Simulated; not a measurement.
# What PBE and PBE0 cost for FeF2

FeF2 has 3 atoms, and is taken here with a charge of +1 and with spin multiplicity 2. A run at the PBE0-D4/def2-TZVP level (107 basis functions) needed 99 s, on 4 threads of an AMD EPYC 7R43 (Zen 3). Every run below took under five minutes.

Neighbour distances: Fe–F 1.70 Å. Single points, computed with an electronic-structure code. Settings: def2-TZVP (107 functions); unrestricted. Hardware for each run: 4 threads of an AMD EPYC 7R43 (Zen 3).
- PBE-D4 (no search from other starts; started from an earlier run): 17 s; energy −1462.72409 hartree
- r²SCAN-D4 (no search from other starts; started from an earlier run): 14 s; energy −1463.03773 hartree
- PBE0-D4: 99 s; energy −1462.69738 hartree

No ratio to PBE-D4 is drawn for r²SCAN-D4 or PBE0-D4, because of different settings or a start from an earlier run. ⟨S²⟩ of the unrestricted determinant reaches 2.33, against 0.75 for a pure spin state.

The PBE0-D4 run was launched with `dft run in.yaml --threads 4 --pin off --events-out ev --progress --plain --max-ram 3916MiB`.

Times are wall-clock times, each measured once on a shared host, where other jobs can slow it. The times of the program are those of a development build of December 2026. Unless noted, its times include a search for a lower state from other starts. The results hold for the settings shown, and need not be converged.
